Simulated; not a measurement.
# How long does r²SCAN take for SiSe2?

The system is a crystal of composition SiSe2. A relaxation of cell and atoms at the r²SCAN level (12 atoms, 4×4×4 k mesh) took 2.8 min, on 2 threads of an Intel Xeon 6975P-C (Granite Rapids). Every run below took under five minutes.

Starting cell: 12 atoms, space group Fddd, edges of 11.051, 9.772 and 6.663 Å, angles of 82.2°, 61.2° and 36.7°, 27.53 Å³ per atom. Relaxation of cell and atoms, run with an electronic-structure code. Settings: plane waves to 500 eV with PAW; a 4×4×4 k mesh; no spin polarisation. r²SCAN took 2.8 min on 2 threads of an Intel Xeon 6975P-C (Granite Rapids). Result: relaxed volume 32.93 Å³/atom, gap 0.34 eV.

Starting cell: 12 atoms, space group Fddd, edges of 11.147, 9.855 and 6.725 Å, angles of 82.2°, 61.1° and 36.7°, 28.29 Å³ per atom. Relaxation of cell and atoms, computed with an electronic-structure code. Settings: plane waves to 420 eV with PAW; a 4×4×4 k mesh; no spin polarisation. PBE took 2.0 min on 2 threads of an Arm Neoverse V2. Result: relaxed volume 34.15 Å³/atom, no gap.

The r²SCAN run was launched with `dft run input.yaml --threads 2 --pin off --max-ram 5120MiB --backend cpu --events-out ev --progress --plain --runs-dir out`.

Each time is the wall time of a single run on a host shared with other jobs, which makes it rough. The program was a development build of December 2026, and later builds may differ in speed. Gaps are read on the k mesh, which can miss the band edges. Results belong to these settings; their convergence is not shown here.
